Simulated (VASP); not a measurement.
# How long does PBE0 take for CHOSbSe?

The system is CHOSbSe in a periodic box. A run at the PBE0 level (5 atoms, 1×1×1 k mesh) took 12 min in VASP, with 1 MPI rank on an AMD EPYC 9R45 (Zen 5).

Cell: 5 atoms, edges of 12.000, 13.000 and 11.000 Å, angles of 90°. Single points with forces and stress, run with VASP 6.6.1. Settings: a 1×1×1 k mesh; no spin polarisation. Each run used 1 MPI rank on an AMD EPYC 9R45 (Zen 5).

| Method | Basis | Gap (eV) | Largest force (eV/Å) | Wall time | Notes |
| --- | --- | --- | --- | --- | --- |
| PBE | PAW (C, H, O, Sb, Se), 520 eV | 2.48 | 2.014 | 85 s |  |
| PBE0 | PAW (C_h, H_h, O_h, Sb, Se), 900 eV | 4.16 | 0.106 | 12 min | also fields on a grid |
| r²SCAN0-D3(BJ) | PAW (C_h, H_h, O_h, Sb, Se), 900 eV | 4.37 | 0.679 | 28 min | PRECFOCK = Fast |

No ratio to PBE is drawn for PBE0 or r²SCAN0-D3(BJ), since the runs differ in settings. The times of PBE0 and r²SCAN0-D3(BJ) include a first step with PBE, which took 3.2 min and 3.0 min.

Each step of the PBE0 run was launched with `mpirun -np 1 vasp_gam > vasp.out`.

Each time is the wall time of a single run on a shared host, where other jobs can slow it. Gaps lie between the cell's highest filled and lowest empty level on the k mesh. Results belong to these settings; their convergence is not shown here.
